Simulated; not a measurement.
# C5H7F3: results and run times by method

C5H7F3 (SMILES CC1(C(F)(F)F)CC1) has 15 atoms, and is taken here as neutral and with spin multiplicity 1. A run at the CCSD(T)/def2-SVP level (147 basis functions) needed 2.0 min, on 2 threads of an Intel Xeon at 2.5 GHz (Skylake/Cascade Lake).

Neighbour distances: C–F 1.34 Å, C–C 1.50 to 1.51 Å, C–H 1.09 to 1.10 Å. Single points, computed with an electronic-structure code. Each run used 2 threads of an Intel Xeon at 2.5 GHz (Skylake/Cascade Lake).

| Method | Basis | Energy (hartree) | Correlation energy (hartree) | Wall time | Notes |
| --- | --- | --- | --- | --- | --- |
| MP2 | def2-TZVPP (346 functions) | −493.50553 | −1.57771 | 30 s | 8 frozen orbitals |
| CCSD(T) | def2-SVP (147 functions) | −492.66939 | −1.32399 | 2.0 min | 8 frozen orbitals |

No cost ratio is given, since the runs differ in settings.

Another geometry was used too. Neighbour distances: C–F 1.34 to 1.35 Å, C–C 1.50 to 1.51 Å, C–H 1.08 to 1.09 Å. Single point, run with an electronic-structure code. Settings: def2-SVP (147 functions); no search from other starts. r²SCAN-D4 took 5.1 s on 2 threads of an Intel Xeon at 2.5 GHz (Skylake/Cascade Lake). Result: energy −493.65731 hartree, HOMO–LUMO gap 9.34 eV.

The CCSD(T)/def2-SVP run was launched with `dft run input.yaml --threads 2 --pin off --max-ram 5220MiB --events-out events.jsonl --progress --plain --runs-dir runs`.

Times are wall-clock times, each measured once on a shared host, where other jobs can slow it. The times of the program are those of a development build of December 2026. Unless noted, its times include a search for a lower state from other starts. Results belong to these settings; their convergence is not shown here.
